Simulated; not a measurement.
# Timings for C2H6BrNSi2: r²SCAN, CCSD(T) and more

C2H6BrNSi2 (SMILES C#C[SiH2]N[SiH2]Br) has 12 atoms, and is taken here as neutral and with spin multiplicity 1. A run at the CCSD(T)/def2-SVP level (140 basis functions) needed 12 s, on 2 threads of an Intel Xeon 6975P-C (Granite Rapids).

Neighbour distances include: Si–Br 2.26 Å, Si–N 1.74 to 1.76 Å, Si–C 1.84 Å, C–C 1.23 Å. Single points, run with an electronic-structure code. Hardware for each run: 2 threads of an Intel Xeon 6975P-C (Granite Rapids).
- MP2 (def2-TZVPP, 309 functions; 22 frozen orbitals): 9.6 s; energy −3285.12102 hartree, correlation energy −1.02731 hartree
- CCSD(T) (def2-SVP, 140 functions; 22 frozen orbitals): 12 s; energy −3284.33008 hartree, correlation energy −0.91781 hartree

No ratio is drawn from the two times, since the runs differ in settings.

Another geometry was used too. Neighbour distances include: Si–Br 2.22 Å, Si–N 1.71 to 1.75 Å, Si–C 1.85 Å, C–C 1.20 Å. Single point, computed with an electronic-structure code. Settings: def2-SVP (140 functions); no search from other starts. r²SCAN-D4 took 1.7 s on 2 threads of an Intel Xeon 6975P-C (Granite Rapids). Result: energy −3287.01075 hartree, HOMO–LUMO gap 5.77 eV.

The CCSD(T)/def2-SVP run was launched with `dft run input.yaml --threads 2 --pin off --max-ram 5220MiB --events-out events.jsonl --progress --plain --runs-dir runs`.

Each time is the wall time of a single run on a host shared with other jobs, which makes it rough. The times of the program are those of a development build of December 2026. Unless noted, its times include a search for a lower state from other starts. The results hold for the settings shown, and need not be converged.
